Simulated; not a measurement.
What HF and r²SCAN cost for C4H10AlB

C4H10AlB (SMILES B[CH2][AlH][CH2]C=C) has 16 atoms, and is taken here as neutral and with spin multiplicity 1. A run at the r²SCAN-D4/def2-SVP level (138 basis functions) finished in 1.6 s, on 2 threads of an Intel Xeon 6975P-C (Granite Rapids). Every run below took under ten seconds.

Neighbour distances include: Al–C 2.01 to 2.02 Å, C–C 1.33 to 1.49 Å, B–C 1.53 Å, Al–H 1.55 Å. Single points, computed with an electronic-structure code. Hardware for each run: 2 threads of an Intel Xeon 6975P-C (Granite Rapids).

Method     Basis                     Energy (hartree)  HOMO–LUMO gap (eV)  Wall time  Notes
r²SCAN-D4  def2-SVP (138 functions)  −425.31721        3.13                1.6 s      no search from other starts
HF         STO-3G (44 functions)     −418.80346        –                   0.18 s

No cost ratio is given, since the runs differ in settings.

The r²SCAN-D4/def2-SVP run was launched with:
    dft run input.yaml --threads 2 --pin off --max-ram 5220MiB --events-out events.jsonl --progress --plain --runs-dir runs

Each time is the wall time of a single run on a host shared with other jobs, which makes it rough. The program was a development build of December 2026, and later builds may differ in speed. Unless noted, its times include a search for a lower state from other starts. Results belong to these settings; their convergence is not shown here.
